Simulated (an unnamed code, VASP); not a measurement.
# RhSi at 3 levels of theory: results, times and hardware

The system is a crystal of composition RhSi. A run at the HSE06 level (8 atoms, 4×6×4 k mesh) took 16 s in the unnamed code, on 8 threads of an AMD EPYC 9R45 (Zen 5).

Cell: 8 atoms, space group Pnma, edges of 5.538, 3.062 and 6.368 Å, angles of 90°, 13.50 Å³ per atom. Single points with forces and stress, run with the unnamed code. Settings: plane waves to 420 eV with PAW (an earlier set); no spin polarisation.
- PBEsol (10×18×8 mesh): 15 s on 4 threads of an Intel Xeon Platinum 8375C (Ice Lake); no gap, pressure 0.0 GPa, largest force 0.001 eV/Å
- HSE06 (4×6×4 mesh): 16 s on 8 threads of an AMD EPYC 9R45 (Zen 5); no gap, pressure −0.9 GPa, largest force 0.195 eV/Å

No ratio is drawn from the two times, since the runs differ in hardware and settings.

Another cell: 8 atoms, space group Pnma, edges of 5.438, 3.142 and 6.137 Å, angles of 90°, 13.11 Å³ per atom. Single point with forces and stress, computed with VASP 6.6.1. Settings: plane waves to 520 eV with PAW (Rh_pv, Si); a 4×6×3 k mesh; no spin polarisation; symmetry off. r²SCAN result: no gap, pressure 14.0 GPa, largest force 0.933 eV/Å.

The forces show that the atoms are well away from equilibrium.

The HSE06 run was launched with `dft run input.yaml --threads 8 --pin off --max-ram 22528MiB --backend cpu --events-out ev --progress --plain --runs-dir out`.

Times are wall-clock times, each measured once on a shared host, where other jobs can slow it. The unnamed code was a development build of December 2026, and later builds may differ in speed. The results hold for the settings shown, and need not be converged.
